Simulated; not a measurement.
# C4H6F2Ge: results and run times by method

C4H6F2Ge has 13 atoms, and is taken here as neutral and with spin multiplicity 1. A run at the CCSD(T)/def2-SVP level (146 basis functions) finished in 51 s, on 4 threads of an Arm Neoverse V1. Every run below took under a minute.

Neighbour distances include: Ge–C 1.96 to 2.38 Å, C–F 1.34 to 1.38 Å, C–C 1.35 to 1.50 Å, Ge–H 1.54 Å. Single points, computed with an electronic-structure code. Hardware for each run: 4 threads of an Arm Neoverse V1.

| Method | Basis | Energy (hartree) | Correlation energy (hartree) | Wall time | Notes |
| --- | --- | --- | --- | --- | --- |
| MP2 | def2-TZVPP (318 functions) | −2430.69341 | −1.39790 | 11 s | 15 frozen orbitals |
| CCSD(T) | def2-SVP (146 functions) | −2429.81130 | −1.20298 | 51 s | 15 frozen orbitals |

No ratio is drawn from the two times, since the runs differ in settings.

Another geometry was used too. Neighbour distances include: Ge–C 1.96 to 2.40 Å, C–F 1.34 to 1.37 Å, C–C 1.34 to 1.50 Å, Ge–H 1.51 Å. Single point, run with an electronic-structure code. Settings: def2-SVP (146 functions); no search from other starts. r²SCAN-D4 took 2.4 s on 4 threads of an Arm Neoverse V1. Result: energy −2431.95263 hartree.

The CCSD(T)/def2-SVP run was launched with `dft run input.yaml --threads 4 --pin off --max-ram 7830MiB --events-out events.jsonl --progress --plain --runs-dir runs`.

Times are wall-clock times, each measured once on a shared host, where other jobs can slow it. The program was a development build of December 2026, and later builds may differ in speed. Unless noted, its times include a search for a lower state from other starts. The results hold for the settings shown, and need not be converged.
